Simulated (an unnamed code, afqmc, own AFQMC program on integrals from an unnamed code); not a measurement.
GeNH: results and run times by method

GeNH has 3 atoms, and is taken here as neutral and with spin multiplicity 3, which need not be its ground state.

Neighbour distances: Ge–N 1.89 Å, N–H 1.02 Å. The geometry need not be a minimum. Single points, run with the unnamed code. Settings: unrestricted.

Method   Basis                       Energy (hartree)  Correlation energy (hartree)  Wall time  Hardware                                           Notes
PBE      cc-pVDZ (46 functions)      −2131.82409       –                             6.5 s      1 thread, AMD EPYC 7R13 (Zen 3)
revPBE   cc-pVDZ (46 functions)      −2132.03212       –                             7.0 s      1 thread, AMD EPYC 7R13 (Zen 3)
r²SCAN   cc-pVDZ (46 functions)      −2132.16077       –                             16 s       1 thread, AMD EPYC 7R13 (Zen 3)
HF       cc-pVDZ (46 functions)      −2130.28452       –                             3.0 s      1 thread, AMD EPYC 7R13 (Zen 3)
B3LYP    cc-pVDZ (46 functions)      −2132.25037       –                             5.0 s      1 thread, AMD EPYC 7R13 (Zen 3)
PBE0     cc-pVDZ (46 functions)      −2131.87628       –                             5.5 s      1 thread, AMD EPYC 7R13 (Zen 3)
ωB97M-V  cc-pVDZ (46 functions)      −2132.06843       –                             19 s       1 thread, AMD EPYC 7R13 (Zen 3)
B2PLYP   cc-pVDZ (46 functions)      −2131.73243       –                             6.5 s      1 thread, AMD EPYC 7R13 (Zen 3)                    15 frozen orbitals
RPA@PBE  cc-pVDZ (46 functions)      −2130.60850       −0.37179                      12 s       1 thread, AMD EPYC 7R13 (Zen 3)                    15 frozen orbitals
CCSD(T)  cc-pVDZ (46 functions)      −2130.50928       −0.22476                      19 s       1 thread, AMD EPYC 7R13 (Zen 3)                    15 frozen orbitals
CCSD(T)  def2-QZVPP (176 functions)  −2130.67628       −0.29216                      24 s       1 × NVIDIA H100 + 1 thread, AMD EPYC 7R13 (Zen 3)  15 frozen orbitals

No ratio to PBE/cc-pVDZ is drawn for the higher levels, because of different hardware or settings or searches for a lower state. The T1 diagnostic reaches 0.047, so coupled cluster is less dependable here than usual.

Another geometry was used too. Neighbour distances: N–H 1.02 Å. No bond of normal length joins Ge and NH, which come within 2.61 Å. The geometry need not be a minimum. Single points, run with the unnamed code. Settings: cc-pVDZ (46 functions).

Method         Energy (hartree)  Correlation energy (hartree)  Wall time  Hardware                                            Notes
PBE            −2131.77032       –                             9.5 s      1 thread, AMD EPYC 7R13 (Zen 3)                     unrestricted
MRCISD+Q(4,4)  −2130.46489       –                             10 s       1 thread, AMD EPYC 7R13 (Zen 3)                     frozen core; restricted open-shell
CCSDT(Q)       −2130.46757       −0.25850                      56 s       1 thread, AMD EPYC 7R13 (Zen 3)                     15 frozen orbitals; restricted open-shell
CCSDTQ         −2130.46763       −0.25857                      2.3 min    1 × NVIDIA H100 + 2 threads, AMD EPYC 7R13 (Zen 3)  15 frozen orbitals; restricted open-shell

No ratio to PBE is drawn for MRCISD+Q(4,4), CCSDT(Q) or CCSDTQ, since the runs differ in hardware or settings. The T1 diagnostic reaches 0.077, so coupled cluster is less dependable here than usual.

Another geometry was used too. Neighbour distances: Ge–N 1.64 Å, N–H 1.00 Å. Single point, run with afqmc (an in-house AFQMC program). Settings: cc-pVTZ (87 functions); unrestricted; 10 correlated electrons; integrals made beforehand; AFQMC/HF (phaseless, with the HF trial state; statistical error 0.95 millihartree). Result: energy −2130.61983 hartree.

The AFQMC/HF/cc-pVTZ run was launched with:
    afqmc ham --method phaseless --trial hf --walkers 1200 --populations 20 --least-time 40 --time-step 0.005 --steps-per-block 20 --equilibration-blocks 112 --max-blocks 4000 --target-error 0.0009500000000000001 --factor-cut 1e-05 --start spin_pure --seed 7228 --taylor-order 6

Times are wall-clock times, each measured once on a shared host, where other jobs can slow it. Other jobs may have used the GPU too. The times of the unnamed code are those of a development build of December 2026. Unless noted, its times include a search for a lower state from other starts. The results hold for the settings shown, and need not be converged.
